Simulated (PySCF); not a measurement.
# C3H4ClFOS at 2 levels of theory: results, times and hardware

C3H4ClFOS (SMILES CS(=O)C(F)=CCl) has 11 atoms, and is taken here as neutral and with spin multiplicity 1. An NMR calculation at the PBE0/pcSseg-1 level (153 basis functions) took 29 s in PySCF, on 1 thread of an Intel Xeon Platinum 8488C (Sapphire Rapids). Every run below took under a minute.

Neighbour distances include: S–O 1.45 Å, C–Cl 1.71 Å, C–S 1.85 to 1.86 Å, C–F 1.34 Å. NMR calculations, computed with PySCF 2.14.0 (with in-house routines). Settings: density fitting. Each run used 1 thread of an Intel Xeon Platinum 8488C (Sapphire Rapids).

| Method | Basis | Mean C shielding (ppm) | Mean H shielding (ppm) | HOMO–LUMO gap (eV) | Wall time | Notes |
| --- | --- | --- | --- | --- | --- | --- |
| B97-D | pcSseg-0 (79 functions) | 70.2 | 29.42 | 3.81 | 6.3 s | continuum solvent, chloroform |
| PBE0 | pcSseg-1 (153 functions) | 73.2 | 28.15 | 6.18 | 29 s | also field gradients and fields on a grid |

No cost ratio is given, since the runs differ in settings.

Each time is the wall time of a single run on a host shared with other jobs, which makes it rough. Results belong to these settings; their convergence is not shown here.
